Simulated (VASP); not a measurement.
# What PBE and r²SCAN cost for CrC5

The system is a crystal of composition CrC5. A run at the r²SCAN level (6 atoms, 12×12×10 k mesh) took 23 min in VASP, with 1 MPI rank on a virtual AMD Turin.

Cell: 6 atoms, space group P-62m, edges of 4.686, 4.686 and 3.017 Å, angles of 90°, 90° and 120°, 9.56 Å³ per atom. Single points with forces and stress, computed with VASP 6.6.1. Settings: a 12×12×10 k mesh.

| Method | Basis | Gap (eV) | Pressure (GPa) | Largest force (eV/Å) | Wall time | Hardware | Notes |
| --- | --- | --- | --- | --- | --- | --- | --- |
| PBE | PAW (C, Cr_pv), 600 eV | none | −0.6 | 0.016 | 6.2 min | 1 MPI rank, AMD EPYC (Zen 5) | spin-polarised; also populations and fields on a grid |
| r²SCAN | PAW (C, Cr_pv), 660 eV | none | −3.3 | 0.076 | 23 min | 1 MPI rank, virtual AMD Turin | no spin polarisation |

No cost ratio is given, since the runs differ in hardware and settings. The time of r²SCAN includes a first step with PBE, which took 6.3 min. A busy host probably lengthened the run of r²SCAN.

Each step of the r²SCAN run was launched with `mpirun -np 1 vasp_std > vasp.out`.

Each time is the wall time of a single run on a host shared with other jobs, which makes it rough. Results belong to these settings; their convergence is not shown here.
